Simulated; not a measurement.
# How long does B97 take for C3H14Si3Zn?

C3H14Si3Zn (SMILES [CH3][Zn][SiH]([SiH3])C(C)[SiH3]) has 21 atoms, and is taken here as neutral and with spin multiplicity 3, which need not be its ground state. A run at the B97/def2-TZVP level (336 basis functions) finished in 27 s, on one NVIDIA H100 GPU and 5 threads of an AMD EPYC 7R13 (Zen 3).

Neighbour distances include: Zn–Si 2.38 Å, Zn–C 1.95 Å, Si–Si 2.34 Å, Si–C 1.87 to 1.90 Å. Single point, run with an electronic-structure code. Settings: def2-TZVP (336 functions); restricted open-shell. B97 took 27 s on one NVIDIA H100 GPU and 5 threads of an AMD EPYC 7R13 (Zen 3). Result: energy −2770.28913 hartree.

A busy host probably lengthened the run of B97.

Another geometry was used too. Neighbour distances include: Zn–Si 2.52 Å, Zn–C 1.85 Å, Si–Si 2.68 Å, Si–C 1.68 to 1.99 Å. No bond of normal length joins C3H12Si3Zn, H and H, which come within 1.45 Å. The geometry need not be a minimum. Single point with forces, computed with an electronic-structure code. Settings: cc-pVDZ (209 functions); unrestricted. LC-ωPBE took 61 s on 5 threads of an AMD EPYC 7R13 (Zen 3). Result: energy −2769.57419 hartree, dipole 1.67 D.

The B97/def2-TZVP run was launched with `dft run in.yaml --threads 5 --pin off --events-out ev --progress --plain --max-ram 66560MiB --backend cuda --devices 0, --max-vram 37GiB`.

Each time is the wall time of a single run on a shared host, where other jobs can slow it. Other jobs may have used the GPU too. The times of the program are those of a development build of December 2026. Unless noted, its times include a search for a lower state from other starts. Results belong to these settings; their convergence is not shown here.
